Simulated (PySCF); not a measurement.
# What OLYP and PBE0 cost for C3H5F3Ge

C3H5F3Ge (SMILES FC(F)=C(F)[CH2][GeH3]) has 12 atoms, and is taken here as neutral and with spin multiplicity 1. A TDDFT calculation at the PBE0/def2-SVPD level (207 basis functions) took 31 s in PySCF, on 1 thread of an Intel Xeon Platinum 8488C (Sapphire Rapids).

Neighbour distances include: Ge–C 1.98 Å, C–F 1.32 to 1.35 Å, C–C 1.32 to 1.48 Å, Ge–H 1.49 to 1.50 Å. TDDFT calculations with polarisability, computed with PySCF 2.14.0 (with in-house routines). Settings: density fitting.

| Method | Basis | Lowest singlet excitation (eV) | HOMO–LUMO gap (eV) | Wall time | Hardware | Notes |
| --- | --- | --- | --- | --- | --- | --- |
| OLYP | def2-SVPD (207 functions) | 5.41 | 5.37 | 88 s | 1 thread, Intel Xeon at 2.5 GHz | 6 singlets and 2 triplets |
| PBE0 | def2-SVPD (207 functions) | 6.49 | 7.67 | 31 s | 1 thread, Intel Xeon Platinum 8488C (Sapphire Rapids) | 6 singlets and 2 triplets |
| mPW1PW91 | ANO-RCC-VDZP (136 functions) | 6.59 | 7.65 | 18 s | 1 thread, Intel Xeon Platinum 8488C (Sapphire Rapids) | 1 singlet and 5 triplets |

No ratio to OLYP/def2-SVPD is drawn for PBE0/def2-SVPD or mPW1PW91/ANO-RCC-VDZP, since the runs differ in hardware and settings.

Times are wall-clock times, each measured once on a shared host, where other jobs can slow it. Results belong to these settings; their convergence is not shown here.
